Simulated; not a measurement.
# Timings for C5H2ClNO: r²SCAN, CCSD(T) and more

C5H2ClNO (SMILES C#Cc1cnc(Cl)o1) has 10 atoms, and is taken here as neutral and with spin multiplicity 1. A run at the CCSD(T)/def2-SVP level (126 basis functions) took 25 s, on 2 threads of an Intel Xeon at 2.7 GHz. Every run below took under a minute.

Neighbour distances include: C–Cl 1.69 Å, C–O 1.34 to 1.38 Å, C–N 1.30 to 1.37 Å, C–C 1.22 to 1.40 Å. Single points, run with an electronic-structure code. Each run used 2 threads of an Intel Xeon at 2.7 GHz.

| Method | Basis | Energy (hartree) | Correlation energy (hartree) | Wall time | Notes |
| --- | --- | --- | --- | --- | --- |
| MP2 | def2-TZVPP (287 functions) | −780.72193 | −1.37474 | 13 s | 12 frozen orbitals |
| CCSD(T) | def2-SVP (126 functions) | −780.00213 | −1.18259 | 25 s | 12 frozen orbitals |

No ratio is drawn from the two times, since the runs differ in settings.

Another geometry was used too. Neighbour distances include: C–Cl 1.68 Å, C–O 1.34 to 1.37 Å, C–N 1.29 to 1.36 Å, C–C 1.20 to 1.40 Å. Single point, run with an electronic-structure code. Settings: def2-SVP (126 functions); no search from other starts. r²SCAN-D4 took 3.0 s on 2 threads of an Arm Neoverse V1. Result: energy −781.22694 hartree, HOMO–LUMO gap 4.11 eV.

The CCSD(T)/def2-SVP run was launched with `dft run input.yaml --threads 2 --pin off --max-ram 4350MiB --events-out events.jsonl --progress --plain --runs-dir runs`.

Times are wall-clock times, each measured once on a shared host, where other jobs can slow it. The times of the program are those of a development build of December 2026. Unless noted, its times include a search for a lower state from other starts. Results belong to these settings; their convergence is not shown here.
